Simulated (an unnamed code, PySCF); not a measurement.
How long does PBE0 take for C4H7N3?

C4H7N3 (SMILES CCn1nccn1) has 14 atoms, and is taken here as neutral and with spin multiplicity 1. A TDDFT calculation at the PBE0/def2-SVPD level (196 basis functions) finished in 31 s in PySCF, on 1 thread of an Arm Neoverse V1.

Neighbour distances: N–N 1.31 Å, C–N 1.33 to 1.44 Å, C–C 1.40 to 1.53 Å, C–H 1.07 to 1.09 Å. Single points, run with the unnamed code. Each one ran with 4 threads of an Arm Neoverse V1.

Method     Basis                     Energy (hartree)  Notes
r²SCAN-D4  def2-SVP (133 functions)  −320.44603        no search from other starts
HF         STO-3G (42 functions)     −314.88244

Another geometry was used too. Neighbour distances: N–N 1.31 to 1.34 Å, C–N 1.33 to 1.44 Å, C–C 1.42 to 1.51 Å, C–H 1.07 to 1.19 Å. TDDFT calculation with polarisability and fields on a grid, run with PySCF 2.14.0 (with in-house routines). Settings: def2-SVPD (196 functions); density fitting. PBE0 (5 singlets and 2 triplets) took 31 s on 1 thread of an Arm Neoverse V1. Result: lowest singlet excitation 6.24 eV, HOMO–LUMO gap 7.17 eV.

The r²SCAN-D4/def2-SVP run was launched with:
    dft run input.yaml --threads 4 --pin off --max-ram 7830MiB --events-out events.jsonl --progress --plain --runs-dir runs

Times are wall-clock times, each measured once on a shared host, where other jobs can slow it. The results hold for the settings shown, and need not be converged.
